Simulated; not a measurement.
# B64N63S at 3 levels of theory: results, times and hardware

The system is a supercell of composition B64N63S. A run at the HSE06 level (128 atoms, 1×1×1 shifted k mesh) took 49 s, on one NVIDIA H100 GPU and 4 threads of an AMD EPYC 7R13 (Zen 3), building on an earlier run. Every run below took under a minute.

Cell: 128 atoms, edges of 9.953, 9.953 and 12.991 Å, angles of 90°, 90° and 120°, 8.71 Å³ per atom. Single points with forces, computed with an electronic-structure code. Settings: spin-polarised; total moment held. Each run used one NVIDIA H100 GPU and 4 threads of an AMD EPYC 7R13 (Zen 3).
- PBE (plane waves to 420 eV with PAW (an earlier set); 2×2×2 shifted mesh; started from an earlier run; also populations, field gradients and analysis of states): 22 s; gap 0.39 eV, largest force 0.104 eV/Å, net moment 1.00 μB
- r²SCAN (plane waves to 500 eV with PAW (an earlier set); 1×1×1 shifted mesh): 4.1 s; gap 0.74 eV, largest force 0.083 eV/Å, net moment 1.00 μB
- HSE06 (plane waves to 420 eV with PAW (an earlier set); 1×1×1 shifted mesh; started from an earlier run; also populations, field gradients and analysis of states): 49 s; gap 1.11 eV, largest force 0.184 eV/Å, net moment 1.00 μB

No ratio to PBE is drawn for r²SCAN or HSE06, since the runs differ in settings.

Each time is the wall time of a single run on a host shared with other jobs, which makes it rough. Other jobs may have used the GPU too. The program was a development build of December 2026, and later builds may differ in speed. With spin, its times can include a search for a lower state. Gaps lie between the cell's highest filled and lowest empty level on the k mesh. The 1×1×1 mesh is coarse, and a denser one would cost more. Results belong to these settings; their convergence is not shown here.
